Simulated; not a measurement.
# Timings for CaRuO: PBE and r²SCAN

The system is a crystal of composition CaRuO. A run at the r²SCAN level (12 atoms, 4×10×6 k mesh) finished in 2.9 min, on 1 thread of an Arm Neoverse V1. Every run below took under five minutes.

Cell: 12 atoms, space group Pnma, edges of 8.497, 3.756 and 7.295 Å, angles of 90°, 19.40 Å³ per atom. Single points, run with an electronic-structure code. Settings: a 4×10×6 k mesh; no spin polarisation. Each one ran with 1 thread of an Arm Neoverse V1.
- PBE (plane waves to 420 eV with PAW; started from an earlier run; also analysis of states): 94 s; gap 0.16 eV
- r²SCAN (plane waves to 500 eV with PAW; also forces and stress): 2.9 min; gap 0.29 eV, pressure −2.1 GPa, largest force 0.337 eV/Å

No cost ratio is given, since the runs differ in settings.

The r²SCAN run was launched with `dft run input.yaml --threads 1 --pin off --max-ram 2560MiB --backend cpu --events-out ev --progress --plain --runs-dir out`.

Times are wall-clock times, each measured once on a host shared with other jobs, which makes it rough. The program was a development build of December 2026, and later builds may differ in speed. Gaps are read on the k mesh, which can miss the band edges. The results hold for the settings shown, and need not be converged.
